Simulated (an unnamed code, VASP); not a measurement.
# YBi3P4: PBEsol and r²SCAN

The system is a crystal of composition YBi3P4. A relaxation of cell and atoms at the r²SCAN+rVV10 level (8 atoms, 6×6×6 k mesh) took 7.3 min in the unnamed code, on 4 threads of an Arm Neoverse V1.

Starting cell: 8 atoms, space group I-42m, edges of 7.515 Å, angles of 128.5°, 128.5° and 75.8°, 31.58 Å³ per atom. Relaxation of cell and atoms, run with the unnamed code. Settings: plane waves to 500 eV with PAW; a 6×6×6 k mesh; no spin polarisation. r²SCAN+rVV10 took 7.3 min on 4 threads of an Arm Neoverse V1. Result: relaxed volume 27.36 Å³/atom, no gap.

The cell is the same as at the start above. Single point with forces and stress, run with VASP 6.6.1. Settings: plane waves to 520 eV with PAW (Bi_d, P, Y_sv); a 6×6×6 k mesh; no spin polarisation; PBEsol. Result: no gap, pressure 0.0 GPa.

The r²SCAN+rVV10 run was launched with `dft run input.yaml --threads 4 --pin off --max-ram 4608MiB --backend cpu --events-out ev --progress --plain --runs-dir out`.

Each time is the wall time of a single run on a shared host, where other jobs can slow it. The unnamed code was a development build of December 2026, and later builds may differ in speed. The results hold for the settings shown, and need not be converged.
